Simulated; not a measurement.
# C2H2OSe at 2 levels of theory: results, times and hardware

C2H2OSe (SMILES OC#C[SeH]) has 6 atoms, and is taken here as neutral and with spin multiplicity 3, which need not be its ground state. A run at the HSE06-D3(BJ)/def2-mTZVPP level (108 basis functions) took 7.5 s, on 2 threads of an AMD EPYC 7B13 (Zen 3). Every run below took under a minute.

Neighbour distances include: C–Se 1.82 Å, C–O 1.30 Å, C–C 1.20 Å, Se–H 1.47 Å. Single points, run with an electronic-structure code. Hardware for each run: 2 threads of an AMD EPYC 7B13 (Zen 3).

| Method | Basis | Energy (hartree) | Dipole (D) | Wall time | Notes |
| --- | --- | --- | --- | --- | --- |
| B3LYP5 | pcseg-2 (161 functions) | −2553.86315 | – | 14 s | restricted open-shell |
| HSE06-D3(BJ) | def2-mTZVPP (108 functions) | −2553.51882 | 2.88 | 7.5 s | unrestricted; also forces |

No ratio is drawn from the two times, since the runs differ in settings.

The HSE06-D3(BJ)/def2-mTZVPP run was launched with `dft run in.yaml --threads 2 --pin off --events-out ev --progress --plain --max-ram 4352MiB`.

Times are wall-clock times, each measured once on a host shared with other jobs, which makes it rough. The program was a development build of December 2026, and later builds may differ in speed. Unless noted, its times include a search for a lower state from other starts. The results hold for the settings shown, and need not be converged.
